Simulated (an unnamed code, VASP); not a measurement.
# Si at 8 levels of theory: results, times and hardware

The system is a crystal of composition Si. A relaxation of cell and atoms at the HSE06 level (1 atom, 6×6×6 k mesh) needed 35 s in the unnamed code, on one NVIDIA H100 GPU and 2 threads of an AMD EPYC 7R13 (Zen 3).

Starting cell: 1 atom, space group P6/mmm, edges of 2.621, 2.621 and 2.466 Å, angles of 90°, 90° and 120°, 14.67 Å³ per atom. Relaxations of cell and atoms, run with the unnamed code. Settings: no spin polarisation.

| Method | Basis | k mesh | Relaxed volume (Å³/atom) | Gap (eV) | Wall time | Hardware | Notes |
| --- | --- | --- | --- | --- | --- | --- | --- |
| PBE-D4 | PAW, 420 eV | 12×12×11 | 14.49 | none | 3.0 s | 2 threads, Arm Neoverse V2 | also fields on a grid |
| r²SCAN | PAW, 500 eV | 12×12×11 | 14.89 | none | 4.8 s | 2 threads, Arm Neoverse V1 |  |
| HF | PAW, 420 eV | 6×6×6 | 15.91 | – | 17 s | 2 threads, Arm Neoverse V2 |  |
| HSE06 | PAW, 420 eV | 6×6×6 | 14.99 | none | 35 s | 1 × NVIDIA H100 + 2 threads, AMD EPYC 7R13 (Zen 3) |  |
| PBE0 | PAW, 420 eV | 6×6×6 | 14.93 | none | 9.4 s | 2 threads, Arm Neoverse V2 |  |
| PBEsol0 | PAW, 420 eV | 6×6×6 | 14.76 | none | 9.6 s | 2 threads, Arm Neoverse V2 |  |

No ratio to PBE-D4 is drawn for the higher levels, since the runs differ in hardware or settings.

The cell is the same as at the start above. Single points with bands on a path, computed with VASP 6.6.1. Settings: plane waves to 520 eV with PAW (Si); no spin polarisation.

| Method | k mesh | Gap (eV) | Pressure (GPa) | Hardware | Notes |
| --- | --- | --- | --- | --- | --- |
| PBE | 12×12×11 | none | 3.0 | 1 MPI rank, Intel Xeon Platinum 8259CL (Cascade Lake) |  |
| MS2 | 12×12×11 | none | −1.0 | 1 MPI rank, Intel Xeon Platinum 8259CL (Cascade Lake) |  |
| HF | 6×6×6 | none | 7.1 | 1 MPI rank, AMD EPYC 9R45 (Zen 5) | PRECFOCK = Fast |
| PBE0 | 6×6×6 | none | 1.5 | 1 MPI rank, Intel Xeon Platinum 8375C (Ice Lake) | PRECFOCK = Fast |

Each step of the PBE0 (VASP) run was launched with `mpirun -np 1 vasp_std > vasp.out`.

Each time is the wall time of a single run on a shared host, where other jobs can slow it. Other jobs may have used the GPU too. The times of the unnamed code are those of a development build of December 2026. The 6×6×6 mesh is coarse, and a denser one would cost more. The results hold for the settings shown, and need not be converged.
